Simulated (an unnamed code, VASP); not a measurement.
# Ba4Hf3ZrO12: results and run times by method

The system is a periodic cell of composition Ba4Hf3ZrO12. A run at the r²SCAN level (40 atoms, 1×1×1 shifted k mesh) took 38 min in VASP, with 1 MPI rank on an Intel Xeon Platinum 8488C (Sapphire Rapids).

Cell: 40 atoms, edges of 8.326 Å, angles of 90°, 14.43 Å³ per atom. Single points with forces and stress, computed with VASP 6.6.1. Settings: plane waves to 520 eV with PAW (Ba_sv, Hf_pv, O, Zr_sv); a 1×1×1 shifted k mesh; no spin polarisation; symmetry off. Each run used 1 MPI rank on an Intel Xeon Platinum 8488C (Sapphire Rapids).
- PBEsol (also fields on a grid): 16 min; gap 4.20 eV, pressure 0.0 GPa, largest force 0.170 eV/Å
- r²SCAN: 38 min; gap 4.81 eV, pressure 2.3 GPa, largest force 0.255 eV/Å

No cost ratio is given, since the runs differ in settings. From PBEsol to r²SCAN the gap goes from 4.20 to 4.81 eV. The time of r²SCAN includes a first step with PBE, which took 11 min.

The cell is the same as above. Single point with forces, populations and analysis of states, run with the unnamed code. Settings: plane waves to 500 eV with PAW; a 1×1×1 shifted k mesh; no spin polarisation; symmetry off. r²SCAN result: gap 4.86 eV, largest force 0.067 eV/Å.

Each step of the r²SCAN (VASP) run was launched with `mpirun -np 1 vasp_std > vasp.out`.

Times are wall-clock times, each measured once on a shared host, where other jobs can slow it. Gaps are read on the k mesh, which can miss the band edges. The 1×1×1 mesh is coarse, and a denser one would cost more. The results hold for the settings shown, and need not be converged.
